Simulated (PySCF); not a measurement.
# How long does CAM-B3LYP take for C9H18Se?

C9H18Se (SMILES CC(C)(C)C(=[Se])C(C)(C)C) has 28 atoms, and is taken here as neutral and with spin multiplicity 1. An NMR calculation at the CAM-B3LYP/6-31G* level (194 basis functions) needed 62 s in PySCF, on 1 thread of an Intel Xeon 6975P-C (Granite Rapids). Every run below took under five minutes.

Neighbour distances: C–Se 1.78 Å, C–C 1.52 to 1.54 Å, C–H 1.08 to 1.09 Å. NMR calculation with field gradients, computed with PySCF 2.14.0 (with in-house routines). Settings: 6-31G* (194 functions); density fitting. CAM-B3LYP took 62 s on 1 thread of an Intel Xeon 6975P-C (Granite Rapids). Result: mean C shielding 124.0 ppm, mean H shielding 30.77 ppm, HOMO–LUMO gap 6.02 eV.

Another geometry was used too. Neighbour distances: C–Se 1.78 Å, C–C 1.52 to 1.54 Å, C–H 1.09 Å. NMR calculation, run with PySCF 2.14.0 (with in-house routines). Settings: 6-31G* (194 functions); density fitting. B97-D took 60 s on 1 thread of an Intel Xeon 6975P-C (Granite Rapids). Result: mean C shielding 122.2 ppm, mean H shielding 30.66 ppm, HOMO–LUMO gap 1.71 eV.

Times are wall-clock times, each measured once on a host shared with other jobs, which makes it rough. Results belong to these settings; their convergence is not shown here.
